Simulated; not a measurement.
OsPt3: results and run times by method

The system is a crystal of composition OsPt3. A relaxation of cell and atoms at the r²SCAN level (4 atoms, 6×6×6 k mesh) finished in 31 s, on 1 thread of a virtual AMD Turin (Zen 5). Every run below took under ten minutes.

Starting cell: 4 atoms, space group R-3m, edges of 9.218 Å, angles of 17.4°, 15.34 Å³ per atom. Relaxations of cell and atoms, run with an electronic-structure code. Settings: no spin polarisation.

Method  Basis        k mesh    Relaxed volume (Å³/atom)  Gap (eV)  Wall time  Hardware
PBE     PAW, 420 eV  18×18×18  15.27                     none      7.2 min    1 thread, Arm Neoverse V1
r²SCAN  PAW, 500 eV  6×6×6     14.90                     none      31 s       1 thread, virtual AMD Turin (Zen 5)

No cost ratio is given, since the runs differ in hardware and settings.

The r²SCAN run was launched with:
    dft run input.yaml --threads 1 --pin off --max-ram 3072MiB --backend cpu --events-out ev --progress --plain --runs-dir out

Each time is the wall time of a single run on a host shared with other jobs, which makes it rough. The program was a development build of December 2026, and later builds may differ in speed. The results hold for the settings shown, and need not be converged.
